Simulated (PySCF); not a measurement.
# What WP04 and PBE0 cost for C4H13NOSi2

C4H13NOSi2 (SMILES COC[SiH]1CC[SiH2]N1) has 21 atoms, and is taken here as neutral and with spin multiplicity 1. An NMR calculation at the PBE0/pcSseg-1 level (215 basis functions) took 37 s in PySCF, on 1 thread of an Intel Xeon Platinum 8488C (Sapphire Rapids). Every run below took under a minute.

Neighbour distances include: Si–N 1.74 Å, Si–C 1.89 to 1.90 Å, C–O 1.39 to 1.40 Å, C–C 1.54 Å. NMR calculations, run with PySCF 2.14.0 (with in-house routines). Settings: pcSseg-1 (215 functions); density fitting. Hardware for each run: 1 thread of an Intel Xeon Platinum 8488C (Sapphire Rapids).
- PBE0 (continuum solvent, benzene): 37 s; mean C shielding 150.2 ppm, mean H shielding 28.63 ppm, HOMO–LUMO gap 7.94 eV
- WP04: 36 s; mean C shielding 136.8 ppm, mean H shielding 29.23 ppm, HOMO–LUMO gap 7.42 eV

No ratio is drawn from the two times, since the runs differ in settings.

Each time is the wall time of a single run on a host shared with other jobs, which makes it rough. The results hold for the settings shown, and need not be converged.
